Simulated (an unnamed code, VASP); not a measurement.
# The cost of calculations on Si15

The system is a supercell of composition Si15. A relaxation of the atoms at the r²SCAN level (15 atoms, 2×2×2 k mesh) needed 13 s in the unnamed code, on 8 threads of an Intel Xeon at 2.5 GHz (Skylake/Cascade Lake).

Starting cell: 15 atoms, edges of 7.699 Å, angles of 60°, 21.51 Å³ per atom. Relaxation of the atoms, run with the unnamed code. Further output: fields on a grid. Settings: plane waves to 500 eV with PAW; a 2×2×2 k mesh; no spin polarisation. r²SCAN took 13 s on 8 threads of an Intel Xeon at 2.5 GHz (Skylake/Cascade Lake). Result: no gap.

Another structure of this composition, at the start: 15 atoms, edges of 7.736 Å, angles of 60°, 21.82 Å³ per atom. Relaxation of the atoms, run with VASP 6.6.1. Settings: plane waves to 520 eV with PAW (Si); a 2×2×2 k mesh; no spin polarisation; PBE. Result: no gap.

The r²SCAN run was launched with `dft run input.yaml --threads 8 --pin off --max-ram 20480MiB --backend cpu --events-out ev --progress --plain --runs-dir out`.

Each time is the wall time of a single run on a host shared with other jobs, which makes it rough. The times of the unnamed code are those of a development build of December 2026. The 2×2×2 mesh is coarse, and a denser one would cost more. The results hold for the settings shown, and need not be converged.
